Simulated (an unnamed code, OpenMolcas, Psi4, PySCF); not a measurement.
# SnH3O2 at 15 levels of theory: results, times and hardware

SnH3O2 has 6 atoms, and is taken here with a charge of −1 and with spin multiplicity 1. A run at the CCSD(T)/def2-SVPD level (102 basis functions) needed 53 s in the unnamed code, on 1 thread of an Arm Neoverse V1.

Neighbour distances: Sn–O 1.96 to 1.98 Å, Sn–H 1.75 Å, O–H 0.96 Å. Single points, computed with the unnamed code. Settings: def2-SVPD (102 functions); core potential. Each one ran with 1 thread of an Arm Neoverse V1.

| Method | Energy (hartree) | Correlation energy (hartree) | HOMO–LUMO gap (eV) | Wall time | Notes |
| --- | --- | --- | --- | --- | --- |
| PBE | −366.33545 | – | 2.37 | 7.8 s |  |
| revPBE | −366.49347 | – | 2.37 | 7.8 s |  |
| r²SCAN | −366.49905 | – | 3.00 | 15 s |  |
| HF | −364.73417 | – | 7.37 | 4.2 s |  |
| B3LYP | −366.57533 | – | 3.49 | 10 s |  |
| PBE0 | −366.33845 | – | 3.83 | 9.3 s |  |
| ωB97M-V | −366.39871 | – | 6.69 | 80 s |  |
| B2PLYP | −366.10014 | – | – | 14 s | 6 frozen orbitals |
| MP2 | −365.27314 | −0.53897 | – | 5.1 s | 6 frozen orbitals |
| RPA@PBE | −365.52396 | −0.83437 | – | 16 s | 6 frozen orbitals |
| CCSD(T) | −365.30901 | −0.57484 | – | 53 s | 6 frozen orbitals |

At the same numerical settings on the same kind of machine, B2PLYP took about 1.8 times as long as PBE, MP2 about 0.65 times and RPA@PBE about 2.0 times. A ratio under one can come from fewer iterations or a quieter host. No ratio to PBE is drawn for CCSD(T), since the runs differ in settings. The highest filled level lies above zero in at least one run, where the extra charge is then held only by the finite basis. MP2 gives 94 % of the correlation energy of CCSD(T).

The geometry is the same as above. Single points, run with Psi4 1.11. Settings: def2-SVPD (102 functions); core potential.

| Method | Energy (hartree) | Correlation energy (hartree) | HOMO–LUMO gap (eV) | Hardware | Notes |
| --- | --- | --- | --- | --- | --- |
| PBE | −366.33545 | – | 2.37 | 1 thread, Intel Xeon 6975P-C (Granite Rapids) |  |
| M06-L | −366.62559 | – | 3.20 | 1 thread, Intel Xeon 6975P-C (Granite Rapids) | also forces |
| HF | −364.73417 | – | 7.37 | 1 thread, Intel Xeon 6975P-C (Granite Rapids) | also forces |
| HSE06 | −366.35213 | – | 3.12 | 1 thread, Intel Xeon 6975P-C (Granite Rapids) | also forces |
| DSD-PBEP86 | −365.77542 | – | – | 1 thread, Intel Xeon Platinum 8259CL (Cascade Lake) | 6 frozen orbitals; density fitting for correlation |
| MP2 | −365.27314 | −0.53897 | – | 1 thread, Intel Xeon 6975P-C (Granite Rapids) | 6 frozen orbitals |
| MP3 | −365.27876 | −0.54460 | – | 1 thread, Intel Xeon Platinum 8259CL (Cascade Lake) | 6 frozen orbitals |

The highest filled level lies above zero in at least one run, where the extra charge is then held only by the finite basis.

The geometry is the same as above. Single points, run with PySCF 2.14.0. Settings: def2-SVPD (102 functions); core potential. Hardware for each run: 1 thread of an Intel Xeon Platinum 8259CL (Cascade Lake).

| Method | Energy (hartree) | Correlation energy (hartree) | HOMO–LUMO gap (eV) | Notes |
| --- | --- | --- | --- | --- |
| PBE | −366.33545 | – | 2.37 |  |
| r²SCAN | −366.49904 | – | 3.00 |  |
| B3LYP | −366.57533 | – | 3.49 |  |
| CCSD(T) | −365.30901 | −0.57484 | – | 6 frozen orbitals |

The highest filled level lies above zero in at least one run, where the extra charge is then held only by the finite basis.

The geometry is the same as above. Single points, computed with OpenMolcas 26.06. Settings: def2-SVPD (102 functions); core potential. Each run used 1 thread of an Intel Xeon Platinum 8375C (Ice Lake).

| Method | Energy (hartree) | Correlation energy (hartree) | HOMO–LUMO gap (eV) | Notes |
| --- | --- | --- | --- | --- |
| PBE | −366.33545 | – | 2.37 |  |
| r²SCAN | −366.49897 | – | 3.00 |  |
| HF | −364.73417 | – | 7.37 |  |
| PBE0 | −366.33845 | – | 3.83 |  |
| B2PLYP | −366.10013 | – | – | 6 frozen orbitals |
| MP2 | −365.27314 | −0.53897 | – | 6 frozen orbitals |
| CCSD(T) | −365.30901 | −0.57484 | – | 6 frozen orbitals; Cholesky decomposition |

The highest filled level lies above zero in at least one run, where the extra charge is then held only by the finite basis.

The CCSD(T) (unnamed code) run was launched with `dft run in.yaml --threads 1 --pin off --max-ram 3480MiB --events-out events.jsonl --progress --plain --runs-dir runs`.

Times are wall-clock times, each measured once on a shared host, where other jobs can slow it. The unnamed code was a development build of December 2026, and later builds may differ in speed. Unless noted, its times include a search for a lower state from other starts. The results hold for the settings shown, and need not be converged.
